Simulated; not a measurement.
# What PBE and r²SCAN cost for Si2PNH6

Si2PNH6 has 10 atoms, and is taken here as neutral and with spin multiplicity 1. A geometry optimisation at the r²SCAN/def2-SVP level (98 basis functions) took 93 s, on 2 threads of an Arm Neoverse V1. Every run below took under five minutes.

Neighbour distances at the start include: Si–P 2.66 Å, Si–Si 2.65 Å, P–N 1.66 Å, Si–N 1.62 Å. Geometry optimisations, run with an electronic-structure code. Settings: def2-SVP (98 functions).
- PBE-D4: 39 s on 2 threads of an Intel Xeon Platinum 8375C (Ice Lake); energy −977.83774 hartree, dipole 1.21 D
- r²SCAN: 93 s on 2 threads of an Arm Neoverse V1; energy −978.25341 hartree, dipole 1.35 D

No ratio is drawn from the two times, since the runs differ in hardware and settings.

The r²SCAN run was launched with `dft run input.yaml --threads 2 --pin off --max-ram 3072MiB --backend cpu --events-out ev --progress --plain --runs-dir out`.

Each time is the wall time of a single run on a host shared with other jobs, which makes it rough. The times of the program are those of a development build of December 2026. Unless noted, its times include a search for a lower state from other starts. The results hold for the settings shown, and need not be converged.
